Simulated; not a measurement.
# Timings for CH4NTe: r²SCAN and PBE0

CH4NTe (SMILES [NH2+]=C[TeH]) has 7 atoms, and is taken here with a charge of +1 and with spin multiplicity 3, which need not be its ground state. A run at the PBE0/def2-TZVPD level (169 basis functions) needed 9.3 s, on 2 threads of an Intel Xeon at 2.5 GHz (Skylake/Cascade Lake).

Neighbour distances include: C–Te 2.03 Å, C–N 1.29 Å, Te–H 1.66 Å, N–H 1.01 Å. Single point, computed with an electronic-structure code. Settings: def2-TZVPD (169 functions); unrestricted; core potential. PBE0 took 9.3 s on 2 threads of an Intel Xeon at 2.5 GHz (Skylake/Cascade Lake). Result: energy −362.83783 hartree.

Another geometry was used too. Neighbour distances include: C–Te 2.06 Å, C–N 1.29 Å, Te–H 1.63 Å, N–H 1.02 Å. Single point, computed with an electronic-structure code. Settings: def2-SVP (74 functions); unrestricted; no search from other starts; core potential. r²SCAN-D4 took 3.6 s on 2 threads of an Intel Xeon at 2.5 GHz (Skylake/Cascade Lake). Result: energy −362.86538 hartree.

The PBE0/def2-TZVPD run was launched with `dft run input.yaml --threads 2 --pin off --max-ram 4350MiB --events-out events.jsonl --progress --plain --runs-dir runs`.

Times are wall-clock times, each measured once on a shared host, where other jobs can slow it. The times of the program are those of a development build of December 2026. Unless noted, its times include a search for a lower state from other starts. The results hold for the settings shown, and need not be converged.
